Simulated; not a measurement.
# The cost of calculations on Zr32HO64

The system is a supercell of composition Zr32HO64 with a charge of +1 per cell. A run at the HSE06 level (97 atoms, 1×1×1 k mesh) took 12 s, on one NVIDIA H100 GPU and 4 threads of an AMD EPYC 7R13 (Zen 3). Every run below took under a minute.

Cell: 97 atoms, edges of 10.241, 10.241 and 10.568 Å, angles of 90°, 11.43 Å³ per atom. Single points with forces, computed with an electronic-structure code. Settings: no spin polarisation. Each run used one NVIDIA H100 GPU and 4 threads of an AMD EPYC 7R13 (Zen 3).

| Method | Basis | k mesh | Gap (eV) | Largest force (eV/Å) | Wall time |
| --- | --- | --- | --- | --- | --- |
| PBE | PAW (an earlier set), 420 eV | 1×1×1 shifted | 4.32 | 0.051 | 2.3 s |
| r²SCAN | PAW (an earlier set), 500 eV | 1×1×1 | 4.63 | 0.402 | 2.1 s |
| HSE06 | PAW (an earlier set), 420 eV | 1×1×1 | 5.75 | 0.556 | 12 s |

No ratio to PBE is drawn for r²SCAN or HSE06, since the runs differ in settings.

Each time is the wall time of a single run on a host shared with other jobs, which makes it rough. Other jobs may have used the GPU too. The program was a development build of December 2026, and later builds may differ in speed. Gaps lie between the cell's highest filled and lowest empty level on the k mesh. Results belong to these settings; their convergence is not shown here.
